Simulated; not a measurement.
# Zn5S3O2: results and run times by method

The system is a crystal of composition Zn5S3O2. A run at the r²SCAN level (10 atoms, 10×10×10 k mesh) finished in 2.6 min, on 4 threads of an AMD EPYC 9B45 (Zen 5). Every run below took under five minutes.

Cell: 10 atoms, space group Imm2, edges of 9.605 Å, angles of 158.2°, 37.7° and 149.6°, 16.63 Å³ per atom. Single points with forces, stress, bands on a path, DOS, Bader charges and populations, computed with an electronic-structure code. Settings: a 10×10×10 k mesh; no spin polarisation. Hardware for each run: 4 threads of an AMD EPYC 9B45 (Zen 5).

| Method | Basis | Gap (eV) | Pressure (GPa) | Largest force (eV/Å) | Wall time | Notes |
| --- | --- | --- | --- | --- | --- | --- |
| PBE | PAW, 420 eV | 0.70 | 0.0 | 0.002 | 89 s |  |
| r²SCAN | PAW, 500 eV | 1.13 | −3.3 | 0.123 | 2.6 min | also fields on a grid |

No cost ratio is given, since the runs differ in settings.

The r²SCAN run was launched with `dft run input.yaml --threads 4 --pin off --max-ram 8192MiB --backend cpu --events-out ev --progress --plain --runs-dir out`.

Each time is the wall time of a single run on a shared host, where other jobs can slow it. The program was a development build of December 2026, and later builds may differ in speed. Gaps are read on the k mesh, which can miss the band edges. The results hold for the settings shown, and need not be converged.
